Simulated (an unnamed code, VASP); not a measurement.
# Li2BeSnTe4 at 2 levels of theory: results, times and hardware

The system is a crystal of composition Li2BeSnTe4. A relaxation of cell and atoms at the r²SCAN+rVV10 level (8 atoms, 6×6×6 k mesh) took 3.4 min in the unnamed code, on 4 threads of an Intel Xeon at 2.5 GHz (Skylake/Cascade Lake).

Starting cell: 8 atoms, space group I-42m, edges of 7.698 Å, angles of 134.6°, 134.6° and 66.1°, 28.45 Å³ per atom. Relaxation of cell and atoms, run with the unnamed code. Settings: plane waves to 500 eV with PAW; a 6×6×6 k mesh; no spin polarisation. r²SCAN+rVV10 took 3.4 min on 4 threads of an Intel Xeon at 2.5 GHz (Skylake/Cascade Lake). Result: relaxed volume 28.82 Å³/atom, gap 0.70 eV.

The cell is the same as at the start above. Single point with forces and stress, run with VASP 6.6.1. Settings: plane waves to 750 eV with PAW (Be, Li_sv, Sn_d, Te); a 6×6×6 k mesh; no spin polarisation; PBEsol. Result: gap 0.34 eV, pressure 0.1 GPa, largest force 0.016 eV/Å.

The r²SCAN+rVV10 run was launched with `dft run input.yaml --threads 4 --pin off --max-ram 4608MiB --backend cpu --events-out ev --progress --plain --runs-dir out`.

Times are wall-clock times, each measured once on a host shared with other jobs, which makes it rough. The times of the unnamed code are those of a development build of December 2026. Gaps are read on the k mesh, which can miss the band edges. The results hold for the settings shown, and need not be converged.
